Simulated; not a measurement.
# How long does CCSD(T) take for C2H6AlCl3S?

C2H6AlCl3S has 13 atoms, and is taken here as neutral and with spin multiplicity 1. A run at the CCSD(T)/def2-SVP level (148 basis functions) finished in 6.5 s, on one NVIDIA H100 GPU and 2 threads of an AMD EPYC 7R13 (Zen 3), building on an earlier run.

Neighbour distances: Al–Cl 2.13 to 2.14 Å, Al–S 2.42 Å, C–S 1.82 Å, C–H 1.11 Å. Single points, run with an electronic-structure code. Settings: no search from other starts; started from an earlier run. Hardware for each run: one NVIDIA H100 GPU and 2 threads of an AMD EPYC 7R13 (Zen 3).

| Method | Basis | Energy (hartree) | Correlation energy (hartree) | HOMO–LUMO gap (eV) | Dipole (D) | Wall time | Notes |
| --- | --- | --- | --- | --- | --- | --- | --- |
| PBE-D4 | def2-TZVP (283 functions) | −2100.41630 | – | 5.73 | – | 3.1 s |  |
| r²SCAN-D4 | def2-TZVP (283 functions) | −2101.20597 | – | 6.34 | 6.01 | 3.5 s | also forces |
| B3LYP-D4 | def2-TZVP (283 functions) | −2101.50066 | – | 7.58 | – | 6.0 s |  |
| PBE0-D4 | def2-TZVP (283 functions) | −2100.59978 | – | 8.11 | – | 3.8 s |  |
| ωB97X-V | def2-TZVP (283 functions) | −2101.06811 | – | 12.63 | – | 7.0 s |  |
| B2PLYP | def2-TZVP (283 functions) | −2100.67106 | – | – | – | 6.5 s | 27 frozen orbitals |
| MP2 | def2-TZVP (283 functions) | −2098.67200 | −1.15089 | – | – | 7.0 s | 27 frozen orbitals |
| RPA@PBE | def2-TZVP (283 functions) | −2099.35858 | −1.91939 | – | – | 9.0 s | 27 frozen orbitals |
| CCSD(T) | def2-SVP (148 functions) | −2097.73095 | −0.98867 | – | – | 6.5 s | 27 frozen orbitals |

No ratio to PBE-D4/def2-TZVP is drawn for the higher levels, because of different settings or a start from an earlier run.

The CCSD(T)/def2-SVP run was launched with `dft run in.yaml --threads 2 --pin off --events-out ev --progress --plain --max-ram 32768MiB --backend cuda --devices 0, --max-vram 18GiB`.

Each time is the wall time of a single run on a shared host, where other jobs can slow it. Other jobs may have used the GPU too. The program was a development build of December 2026, and later builds may differ in speed. The results hold for the settings shown, and need not be converged.
